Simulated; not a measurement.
# Timings for AlSiPH5: HF and r²SCAN

AlSiPH5 has 8 atoms, and is taken here with a charge of +1 and with spin multiplicity 1. A run at the r²SCAN-D4/def2-SVP level (79 basis functions) took 3.6 s, on 1 thread of an Intel Xeon at 2.5 GHz (Skylake/Cascade Lake).

Neighbour distances: Si–P 2.07 Å, P–H 1.42 Å, Si–H 1.47 Å, Al–H 1.54 to 1.59 Å. No bond of normal length joins AlH3 and SiPH2, which come within 2.37 Å. Single points, run with an electronic-structure code. Each run used 1 thread of an Intel Xeon at 2.5 GHz (Skylake/Cascade Lake).
- r²SCAN-D4 (def2-SVP, 79 functions; no search from other starts): 3.6 s; energy −875.52732 hartree, HOMO–LUMO gap 2.56 eV
- HF (STO-3G, 32 functions): 0.56 s; energy −864.10976 hartree

No ratio is drawn from the two times, since the runs differ in settings.

The r²SCAN-D4/def2-SVP run was launched with `dft run input.yaml --threads 1 --pin off --max-ram 2610MiB --events-out events.jsonl --progress --plain --runs-dir runs`.

Times are wall-clock times, each measured once on a host shared with other jobs, which makes it rough. The times of the program are those of a development build of December 2026. Unless noted, its times include a search for a lower state from other starts. The results hold for the settings shown, and need not be converged.
